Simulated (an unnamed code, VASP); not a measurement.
# LiSbBr6: results and run times by method

The system is a crystal of composition LiSbBr6. A relaxation of cell and atoms at the r²SCAN+rVV10 level (8 atoms, 4×4×4 k mesh) needed 75 s in the unnamed code, on 4 threads of an Arm Neoverse V1.

Starting cell: 8 atoms, space group R-3m, edges of 7.446 Å, angles of 111.5°, 36.48 Å³ per atom. Relaxation of cell and atoms, computed with the unnamed code. Further output: fields on a grid. Settings: plane waves to 500 eV with PAW; a 4×4×4 k mesh; no spin polarisation. r²SCAN+rVV10 took 75 s on 4 threads of an Arm Neoverse V1. Result: relaxed volume 36.51 Å³/atom, gap 0.69 eV.

Starting cell: 8 atoms, space group R-3m, edges of 6.476 Å, angles of 98.3°, 32.77 Å³ per atom. Relaxation of cell and atoms, run with VASP 6.6.1. Settings: plane waves to 750 eV with PAW (Br, Li_sv, Sb); a 4×4×4 k mesh; no spin polarisation; PBEsol. Result: relaxed volume 36.33 Å³/atom, gap 0.26 eV.

The r²SCAN+rVV10 run was launched with `dft run input.yaml --threads 4 --pin off --max-ram 4608MiB --backend cpu --events-out ev --progress --plain --runs-dir out`.

Times are wall-clock times, each measured once on a host shared with other jobs, which makes it rough. The unnamed code was a development build of December 2026, and later builds may differ in speed. Gaps are read on the k mesh, which can miss the band edges. The results hold for the settings shown, and need not be converged.
